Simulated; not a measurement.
C2H5NaSi: results and run times by method

C2H5NaSi (SMILES C[Si+]1[CH2][Na-]1) has 9 atoms, and is taken here as neutral and with spin multiplicity 1. A run at the CCSD(T)/def2-TZVP level (161 basis functions) took 38 s, on 2 threads of an Arm Neoverse V1. Every run below took under a minute.

Neighbour distances: Na–Si 2.74 Å, Si–C 1.78 to 1.92 Å, Na–C 2.54 Å, C–H 1.10 Å. Single points, computed with an electronic-structure code. Hardware for each run: 2 threads of an Arm Neoverse V1.

Method   Basis                       Energy (hartree)  Correlation energy (hartree)  HOMO–LUMO gap (eV)  Dipole (D)  Wall time  Notes
PBE0     def2-TZVPD (197 functions)  −530.67932        –                             3.42                6.85        6.0 s      also forces
CCSD(T)  def2-TZVP (161 functions)   −530.11307        −0.69693                      –                   –           38 s       8 frozen orbitals

No cost ratio is given, since the runs differ in settings.

Another geometry was used too. Neighbour distances: Na–Si 2.70 Å, Si–C 1.80 to 1.92 Å, Na–C 2.42 Å, C–H 1.09 Å. Single point, computed with an electronic-structure code. Settings: def2-SVP (86 functions); no search from other starts. r²SCAN-D4 took 1.6 s on 2 threads of an Arm Neoverse V1. Result: energy −530.64199 hartree.

The CCSD(T)/def2-TZVP run was launched with:
    dft run input.yaml --threads 2 --pin off --max-ram 4350MiB --events-out events.jsonl --progress --plain --runs-dir runs

Each time is the wall time of a single run on a host shared with other jobs, which makes it rough. The program was a development build of December 2026, and later builds may differ in speed. Unless noted, its times include a search for a lower state from other starts. The results hold for the settings shown, and need not be converged.
